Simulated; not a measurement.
# InSiH3OF at 2 levels of theory: results, times and hardware

InSiH3OF has 7 atoms, and is taken here as neutral and with spin multiplicity 2. A run at the r²SCAN-D4/def2-SVP level (87 basis functions) needed 1.8 s, on 2 threads of an Intel Xeon 6975P-C (Granite Rapids). Every run below took under ten seconds.

Neighbour distances: In–O 2.18 Å, Si–F 1.67 Å, Si–O 1.58 Å, Si–H 1.46 Å. No bond of normal length joins InSiH2OF and H, which come within 2.19 Å. Single points, run with an electronic-structure code. Settings: unrestricted. Each one ran with 2 threads of an Intel Xeon 6975P-C (Granite Rapids).
- r²SCAN-D4 (def2-SVP, 87 functions; no search from other starts; core potential): 1.8 s; energy −656.29316 hartree
- HF (STO-3G, 49 functions): 0.69 s; energy −6142.04777 hartree

No ratio is drawn from the two times, since the runs differ in settings.

The r²SCAN-D4/def2-SVP run was launched with `dft run input.yaml --threads 2 --pin off --max-ram 4350MiB --events-out events.jsonl --progress --plain --runs-dir runs`.

Times are wall-clock times, each measured once on a host shared with other jobs, which makes it rough. The program was a development build of December 2026, and later builds may differ in speed. Unless noted, its times include a search for a lower state from other starts. Results belong to these settings; their convergence is not shown here.
